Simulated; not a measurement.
# AlHOBr at 6 levels of theory: results, times and hardware

AlHOBr has 4 atoms, and is taken here with a charge of −1 and with spin multiplicity 1. A run at the CCSD(T)/def2-TZVPPD level (162 basis functions) needed 24 s, on 2 threads of an Intel Xeon Platinum 8488C (Sapphire Rapids).

Neighbour distances: Al–Br 2.48 Å, O–Br 1.75 Å, Al–H 1.69 Å. Single points, run with an electronic-structure code. Settings: def2-TZVPPD (162 functions). Each run used 2 threads of an Intel Xeon Platinum 8488C (Sapphire Rapids).

| Method | Energy (hartree) | Correlation energy (hartree) | HOMO–LUMO gap (eV) | Wall time | Notes |
| --- | --- | --- | --- | --- | --- |
| PBE-D4 | −2891.82498 | – | – | 1.1 s |  |
| r²SCAN-D4 | −2892.33040 | – | – | 2.2 s |  |
| B3LYP-D4 | −2892.47113 | – | – | 2.0 s |  |
| PBE0-D4 | −2891.92003 | – | 3.65 | 1.9 s |  |
| ωB97M-V | −2892.22751 | – | – | 4.9 s |  |
| CCSD(T) | −2890.39595 | −0.65561 | – | 24 s | 15 frozen orbitals |

With matching settings and hardware, r²SCAN-D4 took about 1.9 times as long as PBE-D4, ωB97M-V about 4.2 times and CCSD(T) about 21 times.

The CCSD(T) run was launched with `dft run in.yaml --threads 2 --pin off --events-out ev --progress --plain --max-ram 4352MiB`.

Each time is the wall time of a single run on a host shared with other jobs, which makes it rough. The program was a development build of December 2026, and later builds may differ in speed. Unless noted, its times include a search for a lower state from other starts. The results hold for the settings shown, and need not be converged.
